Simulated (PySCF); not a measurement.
Timings for C5H11NO: KT3, PBE0 and more

C5H11NO (SMILES CC(=O)NC(C)C) has 18 atoms, and is taken here as neutral and with spin multiplicity 1. An NMR calculation at the PBE0/pcSseg-2 level (406 basis functions) took 75 s in PySCF, on 2 threads of an Intel Xeon Platinum 8259CL (Cascade Lake). Every run below took under five minutes.

Neighbour distances include: C–O 1.22 Å, C–N 1.36 to 1.45 Å, C–C 1.51 to 1.52 Å, N–H 1.01 Å. NMR calculations, computed with PySCF 2.14.0 (with in-house routines). Settings: pcSseg-2 (406 functions); density fitting. Hardware for each run: 2 threads of an Intel Xeon Platinum 8259CL (Cascade Lake).

Method   Mean C shielding (ppm)  Mean H shielding (ppm)  HOMO–LUMO gap (eV)  Wall time  Notes
KT3      127.6                   29.75                   5.16                90 s
B97-2    127.5                   29.77                   7.22                61 s
PBE0     127.6                   29.66                   7.47                75 s       also field gradients and fields on a grid
ωB97X-D  127.0                   29.77                   11.06               85 s

At the same numerical settings on the same kind of machine, ωB97X-D took about as long as KT3. No ratio to KT3 is drawn for PBE0, since the runs differ in settings.

Times are wall-clock times, each measured once on a host shared with other jobs, which makes it rough. Results belong to these settings; their convergence is not shown here.
